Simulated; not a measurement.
# C2H7NSi at 11 levels of theory: results, times and hardware

C2H7NSi has 11 atoms, and is taken here as neutral and with spin multiplicity 1. A run at the CCSD(T)/def2-TZVPP level (233 basis functions) finished in 48 s, on 4 threads of a virtual AMD Turin. Every run below took under a minute.

Neighbour distances: Si–N 1.60 Å, Si–C 1.85 to 1.87 Å, N–H 1.01 Å, C–H 1.09 Å. The geometry need not be a minimum. Single points, computed with an electronic-structure code. Each one ran with 4 threads of a virtual AMD Turin.

| Method | Basis | Energy (hartree) | Correlation energy (hartree) | HOMO–LUMO gap (eV) | Wall time | Notes |
| --- | --- | --- | --- | --- | --- | --- |
| LDA | def2-TZVPP (233 functions) | −422.35618 | – | – | 1.0 s |  |
| PBE-D4 | def2-TZVPP (233 functions) | −424.41007 | – | – | 1.2 s |  |
| B97M-V | def2-TZVPP (233 functions) | −424.65334 | – | – | 4.2 s |  |
| r²SCAN-D4 | def2-TZVPP (233 functions) | −424.62760 | – | – | 2.1 s |  |
| B3LYP-D4 | def2-TZVPP (233 functions) | −424.77417 | – | – | 1.8 s |  |
| PBE0-D4 | def2-TZVPP (233 functions) | −424.45085 | – | 6.55 | 1.8 s |  |
| ωB97M-V | def2-TZVPP (233 functions) | −424.64131 | – | – | 4.3 s |  |
| B2PLYP | def2-TZVPP (233 functions) | −424.49266 | – | – | 3.3 s | 8 frozen orbitals |
| MP2 | def2-QZVPP (451 functions) | −423.99457 | −0.73079 | – | 12 s | 8 frozen orbitals |
| RPA@PBE | def2-TZVPP (233 functions) | −424.35177 | −1.14887 | – | 6.0 s | 8 frozen orbitals |
| CCSD(T) | def2-TZVPP (233 functions) | −424.00138 | −0.75354 | – | 48 s | 8 frozen orbitals |

With matching settings and hardware, B2PLYP/def2-TZVPP took about 2.7 times as long as PBE-D4/def2-TZVPP, RPA@PBE/def2-TZVPP about 4.9 times and CCSD(T)/def2-TZVPP about 39 times. No ratio to PBE-D4/def2-TZVPP is drawn for MP2/def2-QZVPP, since the runs differ in settings.

The CCSD(T)/def2-TZVPP run was launched with `dft run in.yaml --threads 4 --pin off --events-out ev --progress --plain --max-ram 9574MiB`.

Each time is the wall time of a single run on a host shared with other jobs, which makes it rough. The program was a development build of December 2026, and later builds may differ in speed. Unless noted, its times include a search for a lower state from other starts. The results hold for the settings shown, and need not be converged.
